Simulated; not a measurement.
GaAlH2Cl2: results and run times by method

GaAlH2Cl2 has 6 atoms, and is taken here as neutral and with spin multiplicity 1. A run at the CCSD(T)/def2-SVP level (96 basis functions) finished in 14 s, on 1 thread of an Arm Neoverse N1. Every run below took under a minute.

Neighbour distances include: Ga–Cl 2.58 Å, Ga–Al 2.50 Å, Al–Cl 2.12 to 2.27 Å, Ga–H 1.59 Å. Single points, computed with an electronic-structure code. Hardware for each run: 1 thread of an Arm Neoverse N1.

Method   Basis                       Energy (hartree)  Correlation energy (hartree)  HOMO–LUMO gap (eV)  Dipole (D)  Wall time  Notes
PBE0     def2-TZVPD (207 functions)  −3088.37774       –                             4.76                3.35        35 s       also forces
MP2      def2-TZVPP (202 functions)  −3086.16985       −0.67557                      –                   –           17 s       24 frozen orbitals
CCSD(T)  def2-SVP (96 functions)     −3085.42644       −0.57961                      –                   –           14 s       24 frozen orbitals

No ratio to PBE0/def2-TZVPD is drawn for MP2/def2-TZVPP or CCSD(T)/def2-SVP, since the runs differ in settings.

Another geometry was used too. Neighbour distances include: Ga–Cl 2.74 Å, Ga–Al 2.58 Å, Al–Cl 2.02 to 2.08 Å, Ga–H 1.76 Å. Single point, computed with an electronic-structure code. Settings: def2-SVP (96 functions); no search from other starts. r²SCAN-D4 took 5.7 s on 1 thread of an Arm Neoverse N1. Result: energy −3088.29524 hartree, HOMO–LUMO gap 3.31 eV.

The CCSD(T)/def2-SVP run was launched with:
    dft run input.yaml --threads 1 --pin off --max-ram 2610MiB --events-out events.jsonl --progress --plain --runs-dir runs

Times are wall-clock times, each measured once on a host shared with other jobs, which makes it rough. The times of the program are those of a development build of December 2026. Unless noted, its times include a search for a lower state from other starts. Results belong to these settings; their convergence is not shown here.
